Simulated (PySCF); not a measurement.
Timings for C5H8O3: PBE and ωB97X

C5H8O3 has 16 atoms, and is taken here with a charge of −1 and with spin multiplicity 2. A run at the ωB97X-D3(BJ)/ma-def2-SVP level (184 basis functions) finished in 23 s in PySCF, on 1 thread of an Intel Xeon 6975P-C (Granite Rapids).

Neighbour distances: C–O 1.19 to 1.42 Å, C–C 1.51 to 1.52 Å, C–H 1.10 Å. Single points, computed with PySCF 2.14.0 (with in-house routines). Settings: unrestricted; density fitting. Each one ran with 1 thread of an Intel Xeon 6975P-C (Granite Rapids).

Method        Basis                        Energy (hartree)  Wall time
PBE-D3(BJ)    6-31G* (128 functions)       −420.43186        14 s
ωB97X-D3(BJ)  ma-def2-SVP (184 functions)  −420.83754        23 s

No ratio is drawn from the two times, since the runs differ in settings. The highest filled level lies above zero in at least one run, where the extra charge is then held only by the finite basis.

Each time is the wall time of a single run on a host shared with other jobs, which makes it rough. The results hold for the settings shown, and need not be converged.
